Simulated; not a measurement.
C3H3Si at 2 levels of theory: results, times and hardware

C3H3Si (SMILES [C]1[CH]C[Si]1) has 7 atoms, and is taken here as neutral and with spin multiplicity 2. A run at the r²SCAN-D4/def2-SVP level (75 basis functions) needed 4.5 s, on 2 threads of an Intel Xeon at 2.5 GHz (Skylake/Cascade Lake).

Neighbour distances: Si–C 1.94 to 1.96 Å, C–C 1.33 to 1.52 Å, C–H 1.08 to 1.09 Å. Single points, computed with an electronic-structure code. Settings: unrestricted. Each run used 2 threads of an Intel Xeon at 2.5 GHz (Skylake/Cascade Lake).

Method     Basis                    Energy (hartree)  Wall time  Notes
r²SCAN-D4  def2-SVP (75 functions)  −405.15955        4.5 s      no search from other starts
HF         STO-3G (27 functions)    −399.39778        1.4 s

No ratio is drawn from the two times, since the runs differ in settings. ⟨S²⟩ of the unrestricted determinant reaches 1.10, against 0.75 for a pure spin state.

The r²SCAN-D4/def2-SVP run was launched with:
    dft run input.yaml --threads 2 --pin off --max-ram 4350MiB --events-out events.jsonl --progress --plain --runs-dir runs

Each time is the wall time of a single run on a shared host, where other jobs can slow it. The program was a development build of December 2026, and later builds may differ in speed. Unless noted, its times include a search for a lower state from other starts. Results belong to these settings; their convergence is not shown here.
